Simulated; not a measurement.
# How long does r²SCAN take for SrCuSi?

The system is a crystal of composition SrCuSi. A relaxation of cell and atoms at the r²SCAN level (6 atoms, 12×12×4 k mesh) took 3.3 min, on 1 thread of an Arm Neoverse V1.

Starting cell: 6 atoms, space group P6_3/mmc, edges of 4.089, 4.089 and 9.365 Å, angles of 90°, 90° and 120°, 22.60 Å³ per atom. Relaxations of cell and atoms, computed with an electronic-structure code. Settings: a 12×12×4 k mesh; no spin polarisation.

| Method | Basis | Relaxed volume (Å³/atom) | Gap (eV) | Wall time | Hardware | Notes |
| --- | --- | --- | --- | --- | --- | --- |
| PBE | PAW, 420 eV | 22.92 | none | 63 s | 1 thread, Arm Neoverse V2 |  |
| r²SCAN | PAW, 500 eV | 22.62 | none | 3.3 min | 1 thread, Arm Neoverse V1 | also fields on a grid |

No cost ratio is given, since the runs differ in hardware and settings.

The r²SCAN run was launched with `dft run input.yaml --threads 1 --pin off --max-ram 2560MiB --backend cpu --events-out ev --progress --plain --runs-dir out`.

Times are wall-clock times, each measured once on a shared host, where other jobs can slow it. The program was a development build of December 2026, and later builds may differ in speed. The results hold for the settings shown, and need not be converged.
